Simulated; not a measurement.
# GeSiP at 11 levels of theory: results, times and hardware

GeSiP has 3 atoms, and is taken here with a charge of +1 and with spin multiplicity 1. A run at the CCSDT(Q)/cc-pVTZ level (111 basis functions) took 10 s, on one NVIDIA H100 GPU and 2 threads of an AMD EPYC 7R13 (Zen 3). Every run below took under a minute.

Neighbour distances: Ge–P 2.19 Å, Si–P 2.08 Å. Single points, run with an electronic-structure code. Settings: cc-pVTZ (111 functions).

| Method | Energy (hartree) | Correlation energy (hartree) | HOMO–LUMO gap (eV) | Wall time | Hardware | Notes |
| --- | --- | --- | --- | --- | --- | --- |
| PBE | −2706.99219 | – | 2.46 | 1.5 s | 1 thread, AMD EPYC 7R13 (Zen 3) |  |
| r²SCAN | −2707.53065 | – | – | 4.1 s | 1 thread, AMD EPYC 7R13 (Zen 3) | also forces |
| HF | −2704.80936 | – | – | 10 s | 1 thread, AMD EPYC 7R13 (Zen 3) | unrestricted |
| B3LYP | −2707.68297 | – | – | 2.3 s | 1 thread, AMD EPYC 7R13 (Zen 3) |  |
| CAM-B3LYP | −2707.71796 | – | – | 2.8 s | 1 thread, AMD EPYC 7R13 (Zen 3) |  |
| PBE0 | −2707.08442 | – | 4.06 | 2.7 s | 1 thread, AMD EPYC 7R13 (Zen 3) | also forces |
| B2PLYP | −2706.95355 | – | – | 4.0 s | 1 thread, AMD EPYC 7R13 (Zen 3) | 24 frozen orbitals |
| RPA@PBE | −2705.30917 | −0.54858 | – | 3.6 s | 1 thread, AMD EPYC 7R13 (Zen 3) | 24 frozen orbitals |
| CCSD(T) | −2705.16263 | −0.35327 | – | 13 s | 1 thread, AMD EPYC 7R13 (Zen 3) | 24 frozen orbitals; also forces |
| BCCD(T) | −2705.16299 | −0.35362 | – | 4.8 s | 1 thread, AMD EPYC 7R13 (Zen 3) | 24 frozen orbitals |
| CCSDT(Q) | −2705.16684 | −0.35748 | – | 10 s | 1 × NVIDIA H100 + 2 threads, AMD EPYC 7R13 (Zen 3) | 24 frozen orbitals |

At the same numerical settings on the same kind of machine, B2PLYP took about 2.7 times as long as PBE, RPA@PBE about 2.4 times and BCCD(T) about 3.2 times. No ratio to PBE is drawn for some of the others, since the runs differ in hardware or settings. CCSDT(Q) lies 4.21 millihartree below CCSD(T).

The CCSDT(Q) run was launched with `dft run in.yaml --threads 2 --pin off --events-out ev --progress --plain --max-ram 23808MiB --backend cuda --devices 0, --max-vram 18GiB`.

Each time is the wall time of a single run on a host shared with other jobs, which makes it rough. Other jobs may have used the GPU too. The times of the program are those of a development build of December 2026. Unless noted, its times include a search for a lower state from other starts. Results belong to these settings; their convergence is not shown here.
